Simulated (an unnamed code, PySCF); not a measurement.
What BLYP and CCSD(T) cost for C4H8O

C4H8O (SMILES CC=CCO) has 13 atoms, and is taken here as neutral and with spin multiplicity 1. A run at the CCSD(T)/def2-TZVPP level (267 basis functions) finished in 2.0 min in the unnamed code, on 4 threads of an Intel Xeon Platinum 8259CL (Cascade Lake).

Neighbour distances: C–O 1.42 Å, C–C 1.33 to 1.49 Å, O–H 0.96 Å, C–H 1.09 to 1.10 Å. Single points, computed with the unnamed code. Each run used 4 threads of an Intel Xeon Platinum 8259CL (Cascade Lake).

Method        Basis                       Energy (hartree)  Correlation energy (hartree)  HOMO–LUMO gap (eV)  Dipole (D)  Wall time  Notes
BLYP-D4       def2-TZVPP (267 functions)  −232.44968        –                             5.18                –           1.9 s
revPBE-D4     def2-TZVPP (267 functions)  −232.48490        –                             5.20                –           1.9 s
B97M-V        def2-TZVPP (267 functions)  −232.50988        –                             5.80                –           7.0 s
r²SCAN-D4     def2-TZVPP (267 functions)  −232.39334        –                             5.68                2.00        3.8 s      also forces
CAM-B3LYP-D4  def2-TZVPP (267 functions)  −232.42050        –                             9.96                –           3.4 s
HSE06-D4      def2-TZVPP (267 functions)  −232.24661        –                             6.71                –           3.3 s
PBE0-D4       def2-TZVPP (267 functions)  −232.26021        –                             7.49                –           2.8 s
B2PLYP        def2-TZVPP (267 functions)  −232.33098        –                             –                   –           6.0 s      5 frozen orbitals
MP2           def2-QZVPP (525 functions)  −232.04511        −0.97562                      –                   –           32 s       5 frozen orbitals
RPA@PBE       def2-TZVPP (267 functions)  −232.50105        −1.49191                      –                   –           5.5 s      5 frozen orbitals
CCSD(T)       def2-TZVPP (267 functions)  −232.05238        −0.99379                      –                   –           2.0 min    5 frozen orbitals

At the same numerical settings on the same kind of machine, B2PLYP/def2-TZVPP took about 3.1 times as long as BLYP-D4/def2-TZVPP, RPA@PBE/def2-TZVPP about 2.9 times and CCSD(T)/def2-TZVPP about 62 times. No ratio to BLYP-D4/def2-TZVPP is drawn for r²SCAN-D4/def2-TZVPP or MP2/def2-QZVPP, since the runs differ in settings.

Another geometry was used too. Neighbour distances: C–O 1.41 Å, C–C 1.32 to 1.50 Å, O–H 0.96 Å, C–H 1.08 to 1.10 Å. NMR calculations, computed with PySCF 2.14.0 (with in-house routines). Settings: pcSseg-1 (125 functions); density fitting. Each run used 1 thread of an Arm Neoverse V1.

Method  Mean C shielding (ppm)  Mean H shielding (ppm)  HOMO–LUMO gap (eV)  Notes
LDA     90.7                    27.88                   5.12
WP04    86.0                    28.62                   6.56                continuum solvent, acetonitrile

The CCSD(T)/def2-TZVPP run was launched with:
    dft run in.yaml --threads 4 --pin off --events-out ev --progress --plain --max-ram 10444MiB

Times are wall-clock times, each measured once on a host shared with other jobs, which makes it rough. The times of the unnamed code are those of a development build of December 2026. Unless noted, its times include a search for a lower state from other starts. The results hold for the settings shown, and need not be converged.
